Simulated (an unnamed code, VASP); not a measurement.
# The cost of calculations on CaTiN2

The system is a crystal of composition CaTiN2. A run at the G₀W₀@PBE level (4 atoms, 6×6×4 k mesh) needed 6.4 min in the unnamed code, on 2 threads of an Arm Neoverse V1.

Cell: 4 atoms, space group P3m1, edges of 3.493, 3.493 and 5.662 Å, angles of 90°, 90° and 120°, 14.96 Å³ per atom. Single points, run with the unnamed code. Settings: no spin polarisation.

| Method | Basis | k mesh | Gap (eV) | Pressure (GPa) | Largest force (eV/Å) | Correlation energy (eV/atom) | Wall time | Hardware | Notes |
| --- | --- | --- | --- | --- | --- | --- | --- | --- | --- |
| PBE | PAW, 420 eV | 6×6×4 | 1.67 | 1.8 | 0.296 | – | 0.96 s | 4 threads, Arm Neoverse V2 | also forces and stress |
| r²SCAN | PAW, 500 eV | 9×9×4 | 1.92 | 0.0 | 0.002 | – | 7.9 s | 2 threads, Arm Neoverse V1 | also forces and stress |
| HSE06 | PAW, 420 eV | 6×6×4 | 2.76 | −1.2 | 0.525 | – | 92 s | 2 threads, Arm Neoverse V1 | also forces, stress, bands on a path and fields on a grid |
| PBE0 | PAW, 420 eV | 6×6×4 | 3.49 | −1.3 | 0.548 | – | 92 s | 2 threads, Arm Neoverse V1 | also forces, stress and bands on a path |
| RPA@PBE | norm-conserving potentials, 1240 eV | 6×6×2 | – | – | – | −15.291 | 18 min | 1 × NVIDIA H100 + 2 threads, AMD EPYC 7R13 (Zen 3) | response to 275 eV, extrapolated |
| G₀W₀@PBE | PAW, 420 eV | 6×6×4 | 2.97 | – | – | – | 6.4 min | 2 threads, Arm Neoverse V1 | 178 empty bands; screening to 120 eV; contour deformation |

No ratio to PBE is drawn for the higher levels, since the runs differ in hardware and settings. From PBE to HSE06 the gap goes from 1.67 to 2.76 eV. The 2.97 eV of G₀W₀@PBE is a quasiparticle gap; its starting point has 1.67 eV.

Starting cell: 4 atoms, space group P3m1, edges of 3.511, 3.511 and 5.682 Å, angles of 90°, 90° and 120°, 15.16 Å³ per atom. Relaxations of cell and atoms, computed with VASP 6.6.1. Settings: a 12×12×4 k mesh; no spin polarisation. Hardware for each run: 1 MPI rank on an Intel Xeon.

| Method | Basis | Relaxed volume (Å³/atom) | Gap (eV) |
| --- | --- | --- | --- |
| PBEsol | PAW (Ca_sv, N, Ti_sv), 600 eV | 14.70 | 1.57 |
| r²SCAN | PAW (Ca_sv, N, Ti_sv), 660 eV | 15.06 | 1.89 |

Starting cell: 4 atoms, space group P3m1, edges of 3.493, 3.493 and 5.662 Å, angles of 90°, 90° and 120°, 14.96 Å³ per atom. Relaxation of cell and atoms, run with the unnamed code. Settings: plane waves to 420 eV with PAW; a 6×6×4 k mesh; no spin polarisation. HSE06 took 3.7 min on 2 threads of an Arm Neoverse V1. Result: relaxed volume 14.88 Å³/atom, gap 2.83 eV.

The G₀W₀@PBE run was launched with `dft run input.yaml --threads 2 --pin off --max-ram 2211MiB --backend cpu --events-out ev --progress --plain --runs-dir out`.

Each time is the wall time of a single run on a host shared with other jobs, which makes it rough. Other jobs may have used the GPU too. The times of the unnamed code are those of a development build of December 2026. Gaps are read on the k mesh, which can miss the band edges. Results belong to these settings; their convergence is not shown here.
